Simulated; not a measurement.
Na2Al46O72 at 2 levels of theory: results, times and hardware

The system is a supercell of composition Na2Al46O72. A run at the HSE06 level (120 atoms, 1×1×1 shifted k mesh) took 95 s, on one NVIDIA H100 GPU and 4 threads of an AMD EPYC 7R13 (Zen 3). Every run below took under five minutes.

Cell: 120 atoms, edges of 9.548, 9.548 and 13.014 Å, angles of 90°, 90° and 120°, 8.56 Å³ per atom. Single point with forces, populations and analysis of states, computed with an electronic-structure code. Settings: plane waves to 420 eV with PAW; a 1×1×1 shifted k mesh; no spin polarisation; symmetry off. HSE06 took 95 s on one NVIDIA H100 GPU and 4 threads of an AMD EPYC 7R13 (Zen 3). Result: gap 0.30 eV, largest force 0.402 eV/Å.

At one k point in this cell, the results of HSE06 may be off.

Starting cell: 120 atoms, edges of 9.548, 9.548 and 13.014 Å, angles of 90°, 90° and 120°, 8.56 Å³ per atom. Its atoms' positions may differ from those above. Relaxation of the atoms, run with an electronic-structure code. Further output: populations. Settings: plane waves to 420 eV with PAW; a 1×1×1 shifted k mesh; no spin polarisation; symmetry off. PBEsol took 24 s on one NVIDIA H100 GPU and 4 threads of an AMD EPYC 7R13 (Zen 3). Result: gap 0.01 eV.

The HSE06 run was launched with:
    dft run in.yaml --threads 4 --pin off --max-ram 42750MiB --runs-dir r --events-out ev --progress --plain --backend cuda --devices 0, --max-vram 37GiB

Each time is the wall time of a single run on a shared host, where other jobs can slow it. Other jobs may have used the GPU too. The program was a development build of December 2026, and later builds may differ in speed. Gaps lie between the cell's highest filled and lowest empty level on the k mesh. The 1×1×1 mesh is coarse, and a denser one would cost more. Results belong to these settings; their convergence is not shown here.
